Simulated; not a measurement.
# The cost of calculations on C2H7BGeO

C2H7BGeO has 12 atoms, and is taken here as neutral and with spin multiplicity 1. A run at the CCSD(T)/def2-TZVPP level (270 basis functions) took 3.5 min, on 4 threads of a virtual AMD Turin. Every run below took under five minutes.

Neighbour distances include: Ge–O 1.79 Å, Ge–C 2.02 to 2.39 Å, C–O 1.44 Å, C–C 1.54 Å. Single points, run with an electronic-structure code. Hardware for each run: 4 threads of a virtual AMD Turin.

| Method | Basis | Energy (hartree) | Correlation energy (hartree) | HOMO–LUMO gap (eV) | Dipole (D) | Wall time | Notes |
| --- | --- | --- | --- | --- | --- | --- | --- |
| BLYP-D4 | def2-TZVPP (270 functions) | −2257.53626 | – | 4.33 | – | 2.6 s |  |
| revPBE-D4 | def2-TZVPP (270 functions) | −2257.34733 | – | 4.35 | – | 2.7 s |  |
| B97M-V | def2-TZVPP (270 functions) | −2257.14238 | – | 4.99 | – | 7.5 s |  |
| r²SCAN-D4 | def2-TZVPP (270 functions) | −2257.42570 | – | 4.92 | 1.37 | 4.7 s | also forces |
| HSE06-D4 | def2-TZVPP (270 functions) | −2257.05725 | – | 5.94 | – | 4.2 s |  |
| PBE0-D4 | def2-TZVPP (270 functions) | −2257.06751 | – | 6.72 | – | 3.6 s |  |
| r²SCAN0-D4 | def2-TZVPP (270 functions) | −2257.38800 | – | 7.13 | – | 5.5 s |  |
| B2PLYP | def2-TZVPP (270 functions) | −2257.01665 | – | – | – | 6.5 s | 13 frozen orbitals |
| MP2 | def2-QZVPP (527 functions) | −2256.05547 | −1.24400 | – | – | 30 s | 13 frozen orbitals |
| RPA@PBE | def2-TZVPP (270 functions) | −2256.21003 | −1.52162 | – | – | 6.5 s | 13 frozen orbitals |
| CCSD(T) | def2-TZVPP (270 functions) | −2255.76891 | −1.00787 | – | – | 3.5 min | 13 frozen orbitals |

With matching settings and hardware, B2PLYP/def2-TZVPP took about 2.5 times as long as BLYP-D4/def2-TZVPP, RPA@PBE/def2-TZVPP about 2.5 times and CCSD(T)/def2-TZVPP about 81 times. No ratio to BLYP-D4/def2-TZVPP is drawn for r²SCAN-D4/def2-TZVPP or MP2/def2-QZVPP, since the runs differ in settings.

Each time is the wall time of a single run on a shared host, where other jobs can slow it. The program was a development build of December 2026, and later builds may differ in speed. Unless noted, its times include a search for a lower state from other starts. Results belong to these settings; their convergence is not shown here.
